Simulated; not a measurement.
# Timings for Si2NH8S: r²SCAN and PBE0

Si2NH8S (SMILES [NH3+][SiH2]S[SiH3]) has 12 atoms, and is taken here with a charge of +1 and with spin multiplicity 3, which need not be its ground state. A run at the PBE0/def2-TZVPD level (241 basis functions) took 27 s, on 2 threads of an Arm Neoverse V2. Every run below took under a minute.

Neighbour distances: Si–S 2.09 to 2.22 Å, Si–N 1.94 Å, Si–H 1.48 to 1.49 Å, N–H 1.03 Å. Single point, run with an electronic-structure code. Settings: def2-TZVPD (241 functions); unrestricted. PBE0 took 27 s on 2 threads of an Arm Neoverse V2. Result: energy −1035.97034 hartree.

Another geometry was used too. Neighbour distances: Si–S 2.09 to 2.23 Å, Si–N 1.92 Å, Si–H 1.45 to 1.46 Å, N–H 1.02 Å. Single point, computed with an electronic-structure code. Settings: def2-SVP (108 functions); unrestricted; no search from other starts. r²SCAN-D4 took 3.9 s on 2 threads of an Arm Neoverse V2. Result: energy −1035.91164 hartree.

The PBE0/def2-TZVPD run was launched with `dft run input.yaml --threads 2 --pin off --max-ram 4350MiB --events-out events.jsonl --progress --plain --runs-dir runs`.

Each time is the wall time of a single run on a shared host, where other jobs can slow it. The program was a development build of December 2026, and later builds may differ in speed. Unless noted, its times include a search for a lower state from other starts. Results belong to these settings; their convergence is not shown here.
